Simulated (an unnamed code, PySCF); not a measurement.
# What r²SCAN and CCSD(T) cost for C4H2ClFSe

C4H2ClFSe (SMILES Fc1cc(Cl)c[se]1) has 9 atoms, and is taken here as neutral and with spin multiplicity 1. A run at the CCSD(T)/def2-SVP level (130 basis functions) needed 88 s in the unnamed code, on 2 threads of an Intel Xeon at 2.5 GHz (Skylake/Cascade Lake).

Neighbour distances include: C–Se 1.88 to 1.89 Å, C–Cl 1.74 Å, C–F 1.32 Å, C–C 1.36 to 1.44 Å. Single points, run with the unnamed code. Each run used 2 threads of an Intel Xeon at 2.5 GHz (Skylake/Cascade Lake).
- MP2 (def2-TZVPP, 273 functions; 19 frozen orbitals): 47 s; energy −3112.81221 hartree, correlation energy −1.33388 hartree
- CCSD(T) (def2-SVP, 130 functions; 19 frozen orbitals): 88 s; energy −3111.85843 hartree, correlation energy −1.13619 hartree

No ratio is drawn from the two times, since the runs differ in settings.

Another geometry was used too. Neighbour distances include: C–Se 1.86 Å, C–Cl 1.72 Å, C–F 1.33 Å, C–C 1.35 to 1.42 Å. TDDFT calculation with polarisability, run with PySCF 2.14.0 (with in-house routines). Settings: def2-SVPD (187 functions); density fitting; PBE0 (6 singlets and 2 triplets). Result: lowest singlet excitation 4.80 eV, HOMO–LUMO gap 5.90 eV.

Neighbour distances include: C–Se 1.86 Å, C–Cl 1.72 Å, C–F 1.33 Å, C–C 1.35 to 1.42 Å. Single point, run with the unnamed code. Settings: def2-SVP (130 functions); no search from other starts. r²SCAN-D4 took 7.5 s on 2 threads of an Intel Xeon at 2.5 GHz (Skylake/Cascade Lake). Result: energy −3114.39944 hartree, HOMO–LUMO gap 4.39 eV.

The CCSD(T)/def2-SVP run was launched with `dft run input.yaml --threads 2 --pin off --max-ram 5220MiB --events-out events.jsonl --progress --plain --runs-dir runs`.

Each time is the wall time of a single run on a shared host, where other jobs can slow it. The unnamed code was a development build of December 2026, and later builds may differ in speed. Unless noted, its times include a search for a lower state from other starts. The results hold for the settings shown, and need not be converged.
